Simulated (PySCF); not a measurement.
What PBE and M06-L cost for CHoO

CHoO has 3 atoms, and is taken here with a charge of +3 and with spin multiplicity 1. A run at the M06-L level (61 basis functions) took 1.9 s in PySCF, on 2 threads of an Arm Neoverse V1, building on an earlier run. Every run below took under ten seconds.

Neighbour distances: Ho–C 2.54 Å, C–O 1.11 Å. Single points with forces, run with PySCF 2.14.0. Settings: Ho lcecp-1-SVP with ECP56, C def2-SVP, O def2-SVP (61 functions); density fitting; 10 f electrons in the core, outside the multiplicity; started from an earlier run. Each run used 2 threads of an Arm Neoverse V1.

Method  Energy (hartree)  HOMO–LUMO gap (eV)  Wall time
PBE     −149.33737        4.81                1.6 s
M06-L   −149.46837        5.65                1.9 s

No ratio is drawn from the two times, because of a start from an earlier run.

The M06-L run was launched with:
    OMP_NUM_THREADS=2 python run.py

Each time is the wall time of a single run on a shared host, where other jobs can slow it. Results belong to these settings; their convergence is not shown here.
